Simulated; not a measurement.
# Timings for In5S5Cl: r²SCAN, HSE06 and more

The system is a periodic cell of composition In5S5Cl. A run at the HSE06 level (22 atoms, 2×4×2 k mesh) needed 15 min, on 6 threads of an Intel Xeon Platinum 8259CL (Cascade Lake).

Cell: 22 atoms, space group P2_1/m, edges of 8.979, 3.933 and 15.261 Å, angles of 90°, 93.8° and 90°, 24.44 Å³ per atom. Single points with forces, stress, DOS, Bader charges, populations and fields on a grid, computed with an electronic-structure code. Settings: no spin polarisation. Each one ran with 6 threads of an Intel Xeon Platinum 8259CL (Cascade Lake).

| Method | Basis | k mesh | Gap (eV) | Pressure (GPa) | Largest force (eV/Å) | Wall time | Notes |
| --- | --- | --- | --- | --- | --- | --- | --- |
| r²SCAN | PAW (an earlier set), 500 eV | 4×8×2 | 1.57 | 0.0 | 0.010 | 3.3 min | also bands on a path |
| HSE06 | PAW (an earlier set), 420 eV | 2×4×2 | 2.06 | −0.2 | 0.164 | 15 min | also bands on a path |
| PBE0 | PAW (an earlier set), 420 eV | 2×4×2 | 2.73 | −0.3 | 0.183 | 7.4 min |  |

No ratio to r²SCAN is drawn for HSE06 or PBE0, since the runs differ in settings.

Starting cell: 22 atoms, space group P2_1/m, edges of 8.927, 3.906 and 14.951 Å, angles of 90°, 93.5° and 90°, 23.65 Å³ per atom. Relaxation of cell and atoms, computed with an electronic-structure code. Settings: plane waves to 500 eV with PAW (an earlier set); a 2×6×2 k mesh; no spin polarisation. r²SCAN took 4.2 min on 6 threads of an Intel Xeon Platinum 8259CL (Cascade Lake). Result: relaxed volume 24.44 Å³/atom, gap 1.64 eV.

The HSE06 run was launched with `dft run input.yaml --threads 6 --pin off --max-ram 14336MiB --backend cpu --events-out ev --progress --plain --runs-dir out`.

Each time is the wall time of a single run on a shared host, where other jobs can slow it. The program was a development build of December 2026, and later builds may differ in speed. Gaps are read on the k mesh, which can miss the band edges. Results belong to these settings; their convergence is not shown here.
